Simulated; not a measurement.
Si2N2H5: results and run times by method

Si2N2H5 has 9 atoms, and is taken here as neutral and with spin multiplicity 2. A run at the r²SCAN-D4/def2-SVP level (89 basis functions) needed 3.9 s, on 2 threads of an Arm Neoverse V1. Every run below took under ten seconds.

Neighbour distances: Si–Si 2.64 Å, Si–N 1.72 to 1.79 Å, Si–H 1.45 to 1.46 Å, N–H 1.01 Å. Single points, run with an electronic-structure code. Settings: unrestricted. Hardware for each run: 2 threads of an Arm Neoverse V1.

Method     Basis                    Energy (hartree)  Wall time  Notes
r²SCAN-D4  def2-SVP (89 functions)  −691.08946        3.9 s      no search from other starts
HF         STO-3G (33 functions)    −681.57392        0.32 s

No ratio is drawn from the two times, since the runs differ in settings.

The r²SCAN-D4/def2-SVP run was launched with:
    dft run input.yaml --threads 2 --pin off --max-ram 4350MiB --events-out events.jsonl --progress --plain --runs-dir runs

Each time is the wall time of a single run on a host shared with other jobs, which makes it rough. The times of the program are those of a development build of December 2026. Unless noted, its times include a search for a lower state from other starts. The results hold for the settings shown, and need not be converged.
